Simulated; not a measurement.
# CH3BrCuGa at 2 levels of theory: results, times and hardware

CH3BrCuGa has 7 atoms, and is taken here as neutral and with spin multiplicity 1. A run at the r²SCAN-D4/def2-SVP level (124 basis functions) finished in 5.1 s, on 2 threads of an Arm Neoverse V1.

Neighbour distances include: Ga–Br 2.75 Å, Cu–Br 2.31 Å, Cu–Ga 2.51 Å, Ga–C 2.02 Å. No bond of normal length joins CHBrCuGa, H and H, which come within 0.85 Å. Single points, computed with an electronic-structure code. Each run used 2 threads of an Arm Neoverse V1.
- r²SCAN-D4 (def2-SVP, 124 functions; no search from other starts): 5.1 s; energy −6178.47022 hartree
- HF (STO-3G, 62 functions): 11 s; energy −6104.83178 hartree

No cost ratio is given, since the runs differ in settings.

The r²SCAN-D4/def2-SVP run was launched with `dft run input.yaml --threads 2 --pin off --max-ram 4350MiB --events-out events.jsonl --progress --plain --runs-dir runs`.

Each time is the wall time of a single run on a shared host, where other jobs can slow it. The times of the program are those of a development build of December 2026. Unless noted, its times include a search for a lower state from other starts. The results hold for the settings shown, and need not be converged.
